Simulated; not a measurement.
# Timings for Mg2H2O3: PBE, PBE0 and more

Mg2H2O3 has 7 atoms, and is taken here with a charge of −1 and with spin multiplicity 2. A run at the PBE0-D4/def2-TZVPD level (208 basis functions) needed 3.6 s, on 4 threads of an AMD EPYC 9B14, building on an earlier run.

Neighbour distances: Mg–Mg 2.33 Å, Mg–O 1.90 to 2.03 Å, O–H 0.96 to 0.97 Å. Single points, run with an electronic-structure code. Settings: def2-TZVPD (208 functions); unrestricted; no search from other starts; started from an earlier run. Each one ran with 4 threads of an AMD EPYC 9B14.
- PBE-D4: 2.4 s; energy −626.82641 hartree
- r²SCAN-D4: 5.0 s; energy −627.14639 hartree
- PBE0-D4: 3.6 s; energy −626.84321 hartree

No ratio to PBE-D4 is drawn for r²SCAN-D4 or PBE0-D4, because of a start from an earlier run. The highest filled level lies above zero in at least one run, where the extra charge is then held only by the finite basis.

The PBE0-D4 run was launched with `dft run in.yaml --threads 4 --pin off --events-out ev --progress --plain --max-ram 3916MiB`.

Each time is the wall time of a single run on a host shared with other jobs, which makes it rough. The program was a development build of December 2026, and later builds may differ in speed. The results hold for the settings shown, and need not be converged.
